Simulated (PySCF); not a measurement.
# The cost of calculations on C6H7N

C6H7N (SMILES N#CC=CC1CC1) has 14 atoms, and is taken here as neutral and with spin multiplicity 1. A TDDFT calculation at the PBE0/def2-SVPD level (196 basis functions) took 17 s in PySCF, on 1 thread of an Intel Xeon 6975P-C (Granite Rapids). Every run below took under a minute.

Neighbour distances: C–N 1.15 Å, C–C 1.34 to 1.51 Å, C–H 1.08 Å. TDDFT calculation with polarisability, computed with PySCF 2.14.0 (with in-house routines). Settings: def2-SVPD (196 functions); density fitting. PBE0 (6 singlets and 2 triplets) took 17 s on 1 thread of an Intel Xeon 6975P-C (Granite Rapids). Result: lowest singlet excitation 5.75 eV, HOMO–LUMO gap 6.18 eV.

Another geometry was used too. Neighbour distances: C–N 1.18 Å, C–C 1.38 to 1.56 Å, C–H 1.01 to 1.13 Å. TDDFT calculation with polarisability, run with PySCF 2.14.0 (with in-house routines). Settings: def2-SVPD (196 functions); density fitting. CAM-B3LYP (5 singlets and 2 triplets) took 28 s on 1 thread of an Arm Neoverse V1. Result: lowest singlet excitation 5.42 eV, HOMO–LUMO gap 7.98 eV.

Times are wall-clock times, each measured once on a shared host, where other jobs can slow it. The results hold for the settings shown, and need not be converged.
